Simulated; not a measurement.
# The cost of calculations on MgGa11HO18

The system is a supercell of composition MgGa11HO18 with a charge of +1 per cell. A run at the HSE06 level (31 atoms, 1×1×1 shifted k mesh) took 2.2 min, on 8 threads of an Arm Neoverse V1, building on an earlier run. Every run below took under five minutes.

Cell: 31 atoms, edges of 9.250, 5.877 and 6.416 Å, angles of 103.3°, 103.9° and 90°, 10.61 Å³ per atom. Single points with forces, computed with an electronic-structure code. Settings: a 1×1×1 shifted k mesh; spin-polarised; total moment held. Hardware for each run: 8 threads of an Arm Neoverse V1.

| Method | Basis | Gap (eV) | Largest force (eV/Å) | Net moment (μB) | Wall time | Notes |
| --- | --- | --- | --- | --- | --- | --- |
| LDA | PAW (an earlier set), 420 eV | 0.15 | 0.395 | 1.00 | 7.3 s |  |
| PBE | PAW (an earlier set), 550 eV | 0.15 | 0.014 | 1.00 | 11 s |  |
| r²SCAN | PAW (an earlier set), 500 eV | 0.16 | 0.302 | 1.00 | 14 s |  |
| HSE06 | PAW (an earlier set), 420 eV | 0.52 | 0.512 | 1.00 | 2.2 min | started from an earlier run; also populations, field gradients and analysis of states |

No ratio to PBE is drawn for r²SCAN or HSE06, since the runs differ in settings. From LDA to HSE06 the gap goes from 0.15 to 0.52 eV. At one k point in this cell, the results of HSE06 may be off.

The HSE06 run was launched with `dft run input.yaml --threads 8 --pin off --max-ram 18841MiB --backend cpu --events-out ev --progress --plain --runs-dir out`.

Each time is the wall time of a single run on a shared host, where other jobs can slow it. The program was a development build of December 2026, and later builds may differ in speed. With spin, its times can include a search for a lower state. Gaps lie between the cell's highest filled and lowest empty level on the k mesh. The 1×1×1 mesh is coarse, and a denser one would cost more. The results hold for the settings shown, and need not be converged.
